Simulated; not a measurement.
# Timings for Hf2H6SO6: PBE, PBE0 and more

Hf2H6SO6 has 15 atoms, and is taken here with a charge of +1 and with spin multiplicity 2. A run at the PBE0-D4/def2-TZVP level (339 basis functions) needed 27 s, on one NVIDIA H100 GPU and 2 threads of an AMD EPYC 7R13 (Zen 3). Every run below took under five minutes.

Neighbour distances: Hf–Hf 3.44 Å, Hf–S 2.39 to 2.57 Å, Hf–O 1.93 to 2.33 Å, O–H 0.96 to 0.97 Å. Single points, computed with an electronic-structure code. Settings: def2-TZVP (339 functions); unrestricted; no search from other starts; core potential. Each run used one NVIDIA H100 GPU and 2 threads of an AMD EPYC 7R13 (Zen 3).
- PBE-D4 (started from an earlier run): 18 s; energy −949.04447 hartree
- PBE0-D4: 27 s; energy −948.98567 hartree
- ωB97X-V (started from an earlier run): 20 s; energy −949.35891 hartree

No ratio to PBE-D4 is drawn for PBE0-D4 or ωB97X-V, because of different settings or a start from an earlier run.

The starting geometry is the same as above. Geometry optimisation, run with an electronic-structure code. Settings: def2-SVP (196 functions); unrestricted; no search from other starts; core potential. r²SCAN-D4 took 68 s on one NVIDIA H100 GPU and 2 threads of an AMD EPYC 7R13 (Zen 3). Result: energy −948.75603 hartree.

The PBE0-D4/def2-TZVP run was launched with `dft run in.yaml --threads 2 --pin off --events-out ev --progress --plain --max-ram 32768MiB --backend cuda --devices 0, --max-vram 18GiB`.

Times are wall-clock times, each measured once on a shared host, where other jobs can slow it. Other jobs may have used the GPU too. The program was a development build of December 2026, and later builds may differ in speed. Results belong to these settings; their convergence is not shown here.
